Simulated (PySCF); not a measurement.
# C7H8O3S: results and run times by method

C7H8O3S (SMILES COS(=O)(=O)c1ccccc1) has 19 atoms, and is taken here as neutral and with spin multiplicity 1. An NMR calculation at the PBE0/pcSseg-1 level (234 basis functions) finished in 2.1 min in PySCF, on 1 thread of an Intel Xeon at 2.5 GHz. Every run below took under five minutes.

Neighbour distances include: S–O 1.45 to 1.63 Å, C–S 1.76 Å, C–O 1.42 Å, C–C 1.39 to 1.40 Å. NMR calculations, computed with PySCF 2.14.0 (with in-house routines). Settings: density fitting.
- CAM-B3LYP (pcSseg-2, 515 functions): 84 s on 2 threads of an AMD EPYC 9R45 (Zen 5); mean C shielding 51.4 ppm, mean H shielding 24.92 ppm, HOMO–LUMO gap 8.80 eV
- PBE0 (pcSseg-1, 234 functions; continuum solvent, dimethylsulfoxide): 2.1 min on 1 thread of an Intel Xeon at 2.5 GHz; mean C shielding 59.8 ppm, mean H shielding 24.68 ppm, HOMO–LUMO gap 6.53 eV

No ratio is drawn from the two times, since the runs differ in hardware and settings.

Times are wall-clock times, each measured once on a host shared with other jobs, which makes it rough. The results hold for the settings shown, and need not be converged.
